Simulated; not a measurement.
# The cost of calculations on CHClMgTe

CHClMgTe (SMILES [Cl][Mg-]1[CH]=[Te+]1) has 5 atoms, and is taken here as neutral and with spin multiplicity 3, which need not be its ground state. A run at the PBE0/def2-TZVPD level (186 basis functions) took 11 s, on 2 threads of an Intel Xeon at 2.7 GHz. Every run below took under a minute.

Neighbour distances include: Mg–Te 2.90 Å, C–Te 2.03 Å, Mg–Cl 2.21 Å, Mg–C 2.07 Å. Single point, computed with an electronic-structure code. Settings: def2-TZVPD (186 functions); unrestricted; core potential. PBE0 took 11 s on 2 threads of an Intel Xeon at 2.7 GHz. Result: energy −966.74659 hartree.

Another geometry was used too. Neighbour distances include: Mg–Te 2.84 Å, C–Te 2.03 Å, Mg–Cl 2.21 Å, Mg–C 2.08 Å. Single point, run with an electronic-structure code. Settings: def2-SVP (81 functions); unrestricted; no search from other starts; core potential. r²SCAN-D4 took 2.8 s on 2 threads of an Intel Xeon at 2.7 GHz. Result: energy −966.78727 hartree.

The PBE0/def2-TZVPD run was launched with `dft run input.yaml --threads 2 --pin off --max-ram 4350MiB --events-out events.jsonl --progress --plain --runs-dir runs`.

Times are wall-clock times, each measured once on a shared host, where other jobs can slow it. The program was a development build of December 2026, and later builds may differ in speed. Unless noted, its times include a search for a lower state from other starts. Results belong to these settings; their convergence is not shown here.
